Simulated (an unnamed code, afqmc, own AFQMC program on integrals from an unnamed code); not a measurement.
# What PBE and CCSDT(Q) cost for CZr

CZr has 2 atoms, and is taken here as neutral and with spin multiplicity 1. A run at the CCSDT(Q)/def2-TZVPP level (87 basis functions) needed 74 s in the unnamed code, on 1 thread of an Arm Neoverse V2.

Neighbour distances: Zr–C 1.71 Å. Single points, run with the unnamed code. Settings: core potential.

| Method | Basis | Energy (hartree) | Correlation energy (hartree) | Wall time | Hardware | Notes |
| --- | --- | --- | --- | --- | --- | --- |
| PBE | def2-TZVPP (87 functions) | −84.89945 | – | 28 s | 1 thread, Arm Neoverse V2 | unrestricted |
| B97M-V | def2-TZVPP (87 functions) | −84.93627 | – | 83 s | 1 thread, Arm Neoverse V2 | unrestricted |
| r²SCAN | def2-TZVPP (87 functions) | −84.92502 | – | 65 s | 1 thread, Arm Neoverse V2 | unrestricted |
| HF | def2-TZVPP (87 functions) | −84.18892 | – | 6.5 s | 1 thread, Arm Neoverse V2 | unrestricted |
| B3LYP | def2-TZVPP (87 functions) | −84.94768 | – | 16 s | 1 thread, Arm Neoverse V2 | unrestricted |
| PBE0 | def2-TZVPP (87 functions) | −84.86931 | – | 13 s | 1 thread, Arm Neoverse V2 | unrestricted |
| ωB97M-V | def2-TZVPP (87 functions) | −84.82900 | – | 35 s | 1 thread, Arm Neoverse V2 | unrestricted |
| B2PLYP | def2-TZVPP (87 functions) | −84.74354 | – | 26 s | 1 thread, Arm Neoverse V2 | 5 frozen orbitals; unrestricted |
| RPA@PBE | def2-TZVPP (87 functions) | −84.55895 | −0.40424 | 36 s | 1 thread, Arm Neoverse V2 | 5 frozen orbitals; unrestricted |
| CCSD(T) | def2-TZVPP (87 functions) | −84.44247 | −0.28825 | 4.8 s | 1 thread, Arm Neoverse V2 | 5 frozen orbitals |
| CCSD(T) | def2-QZVPP (138 functions) | −84.45781 | −0.30024 | 6.5 s | 1 × NVIDIA H100 + 2 threads, AMD EPYC 7R13 (Zen 3) | 5 frozen orbitals |
| CCSDT(Q) | def2-TZVPP (87 functions) | −84.44531 | −0.29109 | 74 s | 1 thread, Arm Neoverse V2 | 5 frozen orbitals |
| CCSDTQ | def2-SVP (45 functions) | −84.34712 | −0.25200 | 14 s | 1 × NVIDIA H100 + 2 threads, AMD EPYC 7R13 (Zen 3) | 5 frozen orbitals |

With matching settings and hardware, CCSDT(Q)/def2-TZVPP took about 15 times as long as CCSD(T)/def2-TZVPP. No ratio to CCSD(T)/def2-TZVPP is drawn for CCSDTQ/def2-SVP, since the runs differ in hardware and settings. ⟨S²⟩ of the unrestricted determinant reaches 1.26, against 0.00 for a pure spin state. CCSDT(Q)/def2-TZVPP lies 2.84 millihartree below CCSD(T)/def2-TZVPP. The T1 diagnostic reaches 0.052, so coupled cluster is less dependable here than usual. A busy host probably lengthened the run of CCSDTQ/def2-SVP.

Another geometry was used too. Neighbour distances: Zr–C 1.57 Å. The geometry need not be a minimum. Single point, computed with afqmc (an in-house AFQMC program). Settings: def2-SVP (45 functions); unrestricted; 8 correlated electrons; integrals made beforehand. AFQMC/HF (phaseless, with the HF trial state; statistical error 2.82 millihartree) result: energy −84.31227 hartree.

Another geometry was used too. No bond of normal length joins Zr and C, which come within 4.69 Å. The geometry need not be a minimum. Single points, computed with the unnamed code. Settings: unrestricted; core potential. Hardware for each run: 1 thread of an AMD EPYC 7R43 (Zen 3).

| Method | Basis | Energy (hartree) | Correlation energy (hartree) | Wall time | Notes |
| --- | --- | --- | --- | --- | --- |
| PBE | def2-TZVPP (87 functions) | −84.71104 | – | 2.3 min |  |
| MP2 | def2-mTZVP (52 functions) | −84.35327 | −0.22300 | 26 s | 1 frozen orbital; density fitting; also forces |

No cost ratio is given, since the runs differ in settings. ⟨S²⟩ of the unrestricted determinant reaches 2.62, against 0.00 for a pure spin state.

The CCSDT(Q)/def2-TZVPP run was launched with `dft run in.yaml --threads 1 --pin off --events-out ev --progress --plain --max-ram 2393MiB`.

Times are wall-clock times, each measured once on a host shared with other jobs, which makes it rough. Other jobs may have used the GPU too. The times of the unnamed code are those of a development build of December 2026. Unless noted, its times include a search for a lower state from other starts. The results hold for the settings shown, and need not be converged.
